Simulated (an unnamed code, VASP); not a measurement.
# How long does r²SCAN take for Mg3SnSe4?

The system is a crystal of composition Mg3SnSe4. A relaxation of cell and atoms at the r²SCAN+rVV10 level (8 atoms, 6×4×4 k mesh) needed 90 s in the unnamed code, on 4 threads of an Arm Neoverse V1.

Starting cell: 8 atoms, space group Pmmm, edges of 3.940, 5.673 and 7.923 Å, angles of 90°, 22.14 Å³ per atom. Relaxation of cell and atoms, computed with the unnamed code. Settings: plane waves to 500 eV with PAW; a 6×4×4 k mesh; no spin polarisation. r²SCAN+rVV10 took 90 s on 4 threads of an Arm Neoverse V1. Result: relaxed volume 22.31 Å³/atom, gap 0.20 eV.

The cell is the same as at the start above. Single point with forces and stress, run with VASP 6.6.1. Settings: plane waves to 600 eV with PAW (Mg, Se, Sn_d); a 6×4×4 k mesh; no spin polarisation; PBEsol. Result: no gap, pressure 0.0 GPa, largest force 0.006 eV/Å.

The r²SCAN+rVV10 run was launched with `dft run input.yaml --threads 4 --pin off --max-ram 4608MiB --backend cpu --events-out ev --progress --plain --runs-dir out`.

Each time is the wall time of a single run on a shared host, where other jobs can slow it. The times of the unnamed code are those of a development build of December 2026. Gaps are read on the k mesh, which can miss the band edges. The results hold for the settings shown, and need not be converged.
